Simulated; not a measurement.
# The cost of calculations on C2H4OSi

C2H4OSi (SMILES C=C1O[SiH2]1) has 8 atoms, and is taken here as neutral and with spin multiplicity 1. A run at the CCSD(T)/def2-TZVPP level (191 basis functions) took 48 s, on 2 threads of an Arm Neoverse V1. Every run below took under a minute.

Neighbour distances include: Si–O 1.69 Å, Si–C 1.78 Å, C–O 1.40 Å, C–C 1.32 Å. Single points, run with an electronic-structure code. Each run used 2 threads of an Arm Neoverse V1.

| Method | Basis | Energy (hartree) | Correlation energy (hartree) | HOMO–LUMO gap (eV) | Dipole (D) | Wall time | Notes |
| --- | --- | --- | --- | --- | --- | --- | --- |
| LDA | def2-TZVPP (191 functions) | −440.92927 | – | 3.97 | – | 1.1 s |  |
| revPBE-D4 | def2-TZVPP (191 functions) | −443.26892 | – | 4.00 | – | 1.9 s |  |
| B97M-V | def2-TZVPP (191 functions) | −443.26118 | – | 4.39 | – | 9.0 s |  |
| r²SCAN-D4 | def2-TZVPP (191 functions) | −443.24618 | – | 4.49 | 1.91 | 4.5 s | also forces |
| HSE06-D4 | def2-TZVPP (191 functions) | −443.04396 | – | 5.21 | – | 3.0 s |  |
| PBE0-D4 | def2-TZVPP (191 functions) | −443.05859 | – | 5.99 | – | 2.8 s |  |
| r²SCANh-D4 | def2-TZVPP (191 functions) | −443.23436 | – | 5.22 | – | 4.6 s |  |
| B2PLYP | def2-TZVPP (191 functions) | −443.11535 | – | – | – | 4.9 s | 8 frozen orbitals |
| MP2 | def2-QZVPP (361 functions) | −442.61074 | −0.71831 | – | – | 16 s | 8 frozen orbitals |
| RPA@PBE | def2-TZVPP (191 functions) | −442.92188 | −1.09818 | – | – | 4.2 s | 8 frozen orbitals |
| CCSD(T) | def2-TZVPP (191 functions) | −442.60414 | −0.72815 | – | – | 48 s | 8 frozen orbitals |

With matching settings and hardware, B2PLYP/def2-TZVPP took about 4.2 times as long as LDA/def2-TZVPP, RPA@PBE/def2-TZVPP about 3.7 times and CCSD(T)/def2-TZVPP about 41 times. No ratio to LDA/def2-TZVPP is drawn for r²SCAN-D4/def2-TZVPP or MP2/def2-QZVPP, since the runs differ in settings.

The CCSD(T)/def2-TZVPP run was launched with `dft run in.yaml --threads 2 --pin off --events-out ev --progress --plain --max-ram 4352MiB`.

Times are wall-clock times, each measured once on a shared host, where other jobs can slow it. The program was a development build of December 2026, and later builds may differ in speed. Unless noted, its times include a search for a lower state from other starts. The results hold for the settings shown, and need not be converged.
